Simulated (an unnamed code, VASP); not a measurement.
# K2GeTe3: PBEsol and r²SCAN

The system is a crystal of composition K2GeTe3. A relaxation of cell and atoms at the r²SCAN+rVV10 level (6 atoms, 6×6×4 k mesh) took 1.7 h in VASP, with 1 MPI rank on an AMD EPYC (Zen 5).

Starting cell: 6 atoms, space group P-6m2, edges of 5.157, 5.157 and 8.880 Å, angles of 90°, 90° and 120°, 34.09 Å³ per atom. Relaxation of cell and atoms, run with VASP 6.6.1. Settings: plane waves to 550 eV with PAW (Ge_d, K_sv, Te); a 6×6×4 k mesh; no spin polarisation. r²SCAN+rVV10 took 1.7 h with 1 MPI rank on an AMD EPYC (Zen 5). Result: relaxed volume 35.31 Å³/atom, no gap.

The time of r²SCAN+rVV10 includes a first relaxation with PBE, which took 20 min.

Starting cell: 6 atoms, space group P1, edges of 5.216, 5.146 and 8.868 Å, angles of 90.4°, 90.4° and 121.3°, 33.89 Å³ per atom. Relaxation of cell and atoms, computed with the unnamed code. Settings: plane waves to 420 eV with PAW; a 6×6×2 k mesh; no spin polarisation; PBEsol. Result: relaxed volume 36.55 Å³/atom, no gap.

Each step of the r²SCAN+rVV10 run was launched with `mpirun -np 1 vasp_std > vasp.out`.

Times are wall-clock times, each measured once on a shared host, where other jobs can slow it. The unnamed code was a development build of December 2026. The results hold for the settings shown, and need not be converged.
